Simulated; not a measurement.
# What PBE and CCSD(T) cost for C2H8BNO

C2H8BNO (SMILES COB(C)N) has 13 atoms, and is taken here as neutral and with spin multiplicity 1. A run at the CCSD(T)/def2-TZVPP level (267 basis functions) took 1.9 min, on 4 threads of an Intel Xeon Platinum 8488C (Sapphire Rapids).

Neighbour distances include: C–O 1.40 Å, B–O 1.38 Å, B–N 1.41 Å, B–C 1.58 Å. Single points, run with an electronic-structure code. Each run used 4 threads of an Intel Xeon Platinum 8488C (Sapphire Rapids).

| Method | Basis | Energy (hartree) | Correlation energy (hartree) | HOMO–LUMO gap (eV) | Dipole (D) | Wall time | Notes |
| --- | --- | --- | --- | --- | --- | --- | --- |
| LDA | def2-TZVPP (267 functions) | −234.00827 | – | 6.06 | – | 0.95 s |  |
| revPBE-D4 | def2-TZVPP (267 functions) | −235.99355 | – | 6.03 | – | 1.4 s |  |
| B97M-V | def2-TZVPP (267 functions) | −236.02861 | – | 6.55 | – | 4.7 s |  |
| r²SCAN-D4 | def2-TZVPP (267 functions) | −235.91247 | – | 7.07 | 0.55 | 2.7 s | also forces |
| HSE06-D4 | def2-TZVPP (267 functions) | −235.75915 | – | 7.46 | – | 2.1 s |  |
| PBE0-D4 | def2-TZVPP (267 functions) | −235.77291 | – | 8.23 | – | 1.8 s |  |
| r²SCAN0-D4 | def2-TZVPP (267 functions) | −235.88837 | – | 8.93 | – | 2.6 s |  |
| PBE-QIDH | def2-TZVPP (267 functions) | −235.73566 | – | – | – | 4.5 s | 5 frozen orbitals |
| MP2 | def2-QZVPP (525 functions) | −235.56549 | −0.96599 | – | – | 20 s | 5 frozen orbitals |
| RPA@PBE | def2-TZVPP (267 functions) | −236.01388 | −1.47616 | – | – | 4.2 s | 5 frozen orbitals |
| CCSD(T) | def2-TZVPP (267 functions) | −235.56734 | −0.97937 | – | – | 1.9 min | 5 frozen orbitals |

At the same numerical settings on the same kind of machine, PBE-QIDH/def2-TZVPP took about 3.1 times as long as revPBE-D4/def2-TZVPP, RPA@PBE/def2-TZVPP about 2.9 times and CCSD(T)/def2-TZVPP about 80 times. No ratio to revPBE-D4/def2-TZVPP is drawn for r²SCAN-D4/def2-TZVPP or MP2/def2-QZVPP, since the runs differ in settings.

Neighbour distances include: C–O 1.40 Å, B–O 1.38 Å, B–N 1.41 Å, B–C 1.58 Å. Single points, computed with an electronic-structure code.

| Method | Basis | Energy (hartree) | Correlation energy (hartree) | HOMO–LUMO gap (eV) | Dipole (D) | Wall time | Hardware | Notes |
| --- | --- | --- | --- | --- | --- | --- | --- | --- |
| PBE-D4 | def2-TZVPP (267 functions) | −235.74716 | – | 6.03 | 0.52 | 7.5 s | 2 threads, AMD EPYC 7R13 (Zen 3) | also forces |
| MP2 | def2-QZVPP (525 functions) | −235.56549 | −0.96599 | – | – | 32 s | 1 × NVIDIA H100 + 2 threads, AMD EPYC 7R13 (Zen 3) | 5 frozen orbitals |
| CCSD(T) | def2-TZVPP (267 functions) | −235.56734 | −0.97936 | – | – | 25 s | 1 × NVIDIA H100 + 2 threads, AMD EPYC 7R13 (Zen 3) | 5 frozen orbitals |

No ratio to PBE-D4/def2-TZVPP is drawn for MP2/def2-QZVPP or CCSD(T)/def2-TZVPP, since the runs differ in hardware and settings. A busy host probably lengthened the runs of MP2/def2-QZVPP and CCSD(T)/def2-TZVPP.

Neighbour distances at the start include: C–O 1.40 Å, B–O 1.37 Å, B–N 1.40 Å, B–C 1.60 Å. Geometry optimisation, run with an electronic-structure code. Settings: def2-TZVP (203 functions). PBE0-D4 took 40 s on one NVIDIA H100 GPU and 2 threads of an AMD EPYC 7R13 (Zen 3). Result: energy −235.76930 hartree, dipole 0.56 D.

A busy host probably lengthened the run of PBE0-D4.

The CCSD(T)/def2-TZVPP (CPU) run was launched with `dft run in.yaml --threads 4 --pin off --events-out ev --progress --plain --max-ram 10444MiB`.

Each time is the wall time of a single run on a shared host, where other jobs can slow it. Other jobs may have used the GPU too. The program was a development build of December 2026, and later builds may differ in speed. Unless noted, its times include a search for a lower state from other starts. Results belong to these settings; their convergence is not shown here.
